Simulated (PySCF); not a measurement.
What WP04 and B3LYP cost for C3H4ClFO

C3H4ClFO (SMILES COC=C(F)Cl) has 10 atoms, and is taken here as neutral and with spin multiplicity 1. An NMR calculation at the B3LYP/pcSseg-1 level (129 basis functions) took 11 s in PySCF, on 1 thread of an Intel Xeon Platinum 8259CL (Cascade Lake).

Neighbour distances include: C–Cl 1.72 Å, C–F 1.33 Å, C–O 1.34 to 1.41 Å, C–C 1.34 Å. NMR calculations, computed with PySCF 2.14.0 (with in-house routines). Settings: pcSseg-1 (129 functions); density fitting. Each run used 1 thread of an Intel Xeon Platinum 8259CL (Cascade Lake).

Method  Mean C shielding (ppm)  Mean H shielding (ppm)  HOMO–LUMO gap (eV)  Wall time  Notes
B3LYP   66.4                    27.17                   6.68                11 s
WP04    58.0                    27.33                   6.11                26 s       continuum solvent, chloroform; also field gradients and fields on a grid

No ratio is drawn from the two times, since the runs differ in settings.

Each time is the wall time of a single run on a host shared with other jobs, which makes it rough. Results belong to these settings; their convergence is not shown here.
